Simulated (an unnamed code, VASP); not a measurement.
The cost of calculations on Mg5Zn3O8

The system is a periodic cell of composition Mg5Zn3O8. A run at the r²SCAN level (64 atoms, 1×1×1 shifted k mesh) needed 4.8 s in the unnamed code, on one NVIDIA GB300 GPU and 8 threads of an Arm Neoverse V2.

Cell: 64 atoms, space group Pma2, edges of 8.468 Å, angles of 90°, 9.49 Å³ per atom. Single point with forces, populations and analysis of states, computed with the unnamed code. Settings: plane waves to 500 eV with PAW; a 1×1×1 shifted k mesh; no spin polarisation; symmetry off. r²SCAN took 4.8 s on one NVIDIA GB300 GPU and 8 threads of an Arm Neoverse V2. Result: gap 4.34 eV, largest force 0.048 eV/Å.

The cell is the same as above. Single point with forces and stress, run with VASP 6.6.1. Settings: plane waves to 700 eV with PAW (Mg, O, Zn); a 1×1×1 shifted k mesh; no spin polarisation; symmetry off; PBEsol. Result: gap 3.58 eV, pressure −0.1 GPa, largest force 0.073 eV/Å.

The r²SCAN run was launched with:
    dft run in.yaml --threads 8 --pin off --max-ram 118750MiB --runs-dir r --events-out ev --progress --plain --backend cuda --devices 0,

Times are wall-clock times, each measured once on a host shared with other jobs, which makes it rough. Other jobs may have used the GPU too. The unnamed code was a development build of December 2026, and later builds may differ in speed. Gaps are read on the k mesh, which can miss the band edges. The 1×1×1 mesh is coarse, and a denser one would cost more. Results belong to these settings; their convergence is not shown here.
